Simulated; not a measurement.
# The cost of calculations on AlB2NH3

AlB2NH3 (SMILES [AlH2][N]1[B]B1) has 7 atoms, and is taken here as neutral and with spin multiplicity 2. A run at the r²SCAN-D4/def2-SVP level (75 basis functions) needed 4.2 s, on 1 thread of an Arm Neoverse V1.

Neighbour distances include: Al–N 1.80 Å, B–N 1.42 to 1.44 Å, B–B 1.56 Å, Al–H 1.55 Å. Single points, run with an electronic-structure code. Settings: unrestricted. Each one ran with 1 thread of an Arm Neoverse V1.
- r²SCAN-D4 (def2-SVP, 75 functions; no search from other starts): 4.2 s; energy −348.36922 hartree
- HF (STO-3G, 27 functions): 0.18 s; energy −343.20996 hartree

No cost ratio is given, since the runs differ in settings.

The r²SCAN-D4/def2-SVP run was launched with `dft run input.yaml --threads 1 --pin off --max-ram 2610MiB --events-out events.jsonl --progress --plain --runs-dir runs`.

Each time is the wall time of a single run on a host shared with other jobs, which makes it rough. The times of the program are those of a development build of December 2026. Unless noted, its times include a search for a lower state from other starts. Results belong to these settings; their convergence is not shown here.
